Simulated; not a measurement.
# What HF and r²SCAN cost for MgNSeS

MgNSeS (SMILES N1=[S]2[Mg][Se+]12) has 4 atoms, and is taken here with a charge of +1 and with spin multiplicity 1. A run at the r²SCAN-D4/def2-SVP level (82 basis functions) took 8.4 s, on 1 thread of an AMD EPYC (Zen 3).

Neighbour distances include: Se–S 2.25 Å, Mg–Se 2.67 Å, N–Se 1.77 Å, Mg–S 2.54 Å. Single points, computed with an electronic-structure code. Each run used 1 thread of an AMD EPYC (Zen 3).

| Method | Basis | Energy (hartree) | Wall time | Notes |
| --- | --- | --- | --- | --- |
| r²SCAN-D4 | def2-SVP (82 functions) | −3053.60457 | 8.4 s | no search from other starts |
| HF | STO-3G (41 functions) | −3017.29271 | 2.3 s |  |

No ratio is drawn from the two times, since the runs differ in settings. A busy host probably lengthened the run of HF/STO-3G.

The r²SCAN-D4/def2-SVP run was launched with `dft run input.yaml --threads 1 --pin off --max-ram 2610MiB --events-out events.jsonl --progress --plain --runs-dir runs`.

Each time is the wall time of a single run on a host shared with other jobs, which makes it rough. The times of the program are those of a development build of December 2026. Unless noted, its times include a search for a lower state from other starts. Results belong to these settings; their convergence is not shown here.
